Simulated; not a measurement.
How long does CCSD(T) take for C3H8O4P?

C3H8O4P has 16 atoms, and is taken here as neutral and with spin multiplicity 2. A run at the CCSD(T)/def2-SVP level (156 basis functions) needed 2.3 min, on 8 threads of an Arm Neoverse V2. Every run below took under five minutes.

Neighbour distances: P–O 1.48 to 1.63 Å, C–O 1.38 to 1.43 Å, C–H 1.09 to 1.10 Å. Single points, computed with an electronic-structure code. Settings: def2-SVP (156 functions); unrestricted. Each one ran with 8 threads of an Arm Neoverse V2.

Method   Energy (hartree)  Correlation energy (hartree)  Wall time  Notes
BLYP     −760.82731        –                             1.8 s
SVWN5    −756.46563        –                             0.94 s
r²SCAN   −760.71308        –                             4.2 s
HF       −758.03826        –                             1.1 s
B3LYP    −760.96779        –                             2.4 s
PBE0-D4  −760.37876        –                             2.4 s
ωB97M-V  −760.78243        –                             8.7 s
B2PLYP   −760.42265        –                             3.3 s      12 frozen orbitals
MP2      −759.28003        −1.24177                      1.5 s      12 frozen orbitals
RPA@PBE  −759.90031        −1.94723                      3.0 s      12 frozen orbitals
CCSD(T)  −759.37459        −1.33632                      2.3 min    12 frozen orbitals

No ratio to BLYP is drawn for the higher levels, because of different settings or searches for a lower state. MP2 gives 93 % of the correlation energy of CCSD(T).

The CCSD(T) run was launched with:
    dft run input.yaml --threads 8 --pin off --max-ram 17400MiB --events-out events.jsonl --progress --plain --runs-dir runs

Times are wall-clock times, each measured once on a host shared with other jobs, which makes it rough. The program was a development build of December 2026, and later builds may differ in speed. Unless noted, its times include a search for a lower state from other starts. Results belong to these settings; their convergence is not shown here.
